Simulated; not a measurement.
# H: results and run times by method

The system is a periodic cell of composition H. A run at the r²SCAN level (16 atoms, 6×5×3 k mesh) needed 47 s, on 1 thread of an Intel Xeon 6975P-C (Granite Rapids). Every run below took under a minute.

Cell: 16 atoms, edges of 6.142, 6.783 and 10.596 Å, angles of 89.8°, 90° and 89.9°, 27.59 Å³ per atom. Single points with forces, stress, populations and field gradients, run with an electronic-structure code. Settings: no spin polarisation. Each one ran with 1 thread of an Intel Xeon 6975P-C (Granite Rapids).
- PBE (plane waves to 420 eV with PAW; 5×5×3 mesh; also fields on a grid): 17 s; no gap, pressure −1.1 GPa, largest force 0.298 eV/Å
- r²SCAN (plane waves to 500 eV with PAW; 6×5×3 mesh): 47 s; no gap, pressure −1.3 GPa, largest force 0.419 eV/Å

No cost ratio is given, since the runs differ in settings.

The r²SCAN run was launched with `dft run input.yaml --threads 1 --pin off --max-ram 2560MiB --backend cpu --events-out ev --progress --plain --runs-dir out`.

Times are wall-clock times, each measured once on a host shared with other jobs, which makes it rough. The program was a development build of December 2026, and later builds may differ in speed. The results hold for the settings shown, and need not be converged.
